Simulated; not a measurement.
# Timings for Sn3N3H3Cl6: PBE, PBE0 and more

Sn3N3H3Cl6 has 15 atoms, and is taken here with a charge of +1 and with spin multiplicity 2. A run at the PBE0-D4/def2-TZVP level (483 basis functions) needed 22 s, on one NVIDIA H100 GPU and 2 threads of an AMD EPYC 7R13 (Zen 3). Every run below took under a minute.

Neighbour distances: Sn–Cl 2.35 to 2.37 Å, Sn–N 2.05 Å, N–H 1.03 Å. Single points, computed with an electronic-structure code. Settings: def2-TZVP (483 functions); unrestricted; no search from other starts; density fitting; core potential. Each one ran with one NVIDIA H100 GPU and 2 threads of an AMD EPYC 7R13 (Zen 3).
- PBE-D4 (started from an earlier run): 14 s; energy −3569.03694 hartree
- PBE0-D4: 22 s; energy −3569.25107 hartree
- ωB97M-V (started from an earlier run): 23 s; energy −3569.97849 hartree

No ratio to PBE-D4 is drawn for PBE0-D4 or ωB97M-V, because of different settings or a start from an earlier run.

The PBE0-D4 run was launched with `dft run in.yaml --threads 2 --pin off --events-out ev --progress --plain --max-ram 22528MiB --backend cuda --devices 0, --max-vram 18GiB`.

Times are wall-clock times, each measured once on a shared host, where other jobs can slow it. Other jobs may have used the GPU too. The program was a development build of December 2026, and later builds may differ in speed. The results hold for the settings shown, and need not be converged.
